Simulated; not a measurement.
# The cost of calculations on Ag2F2

Ag2F2 has 4 atoms, and is taken here as neutral and with spin multiplicity 3, which need not be its ground state. A run at the PBE0-D4/def2-TZVPD level (160 basis functions) finished in 8.5 s, on 4 threads of an Arm Neoverse V2. Every run below took under a minute.

Neighbour distances: Ag–Ag 2.70 Å, Ag–F 2.08 Å. Single points, computed with an electronic-structure code. Settings: def2-TZVPD (160 functions); unrestricted; no search from other starts; core potential. Each one ran with 4 threads of an Arm Neoverse V2.
- PBE-D4 (started from an earlier run): 12 s; energy −493.54307 hartree
- r²SCAN-D4 (started from an earlier run): 14 s; energy −493.71282 hartree
- PBE0-D4: 8.5 s; energy −493.47128 hartree

No ratio to PBE-D4 is drawn for r²SCAN-D4 or PBE0-D4, because of different settings or a start from an earlier run.

The PBE0-D4 run was launched with `dft run in.yaml --threads 4 --pin off --events-out ev --progress --plain --max-ram 3916MiB`.

Each time is the wall time of a single run on a shared host, where other jobs can slow it. The times of the program are those of a development build of December 2026. The results hold for the settings shown, and need not be converged.
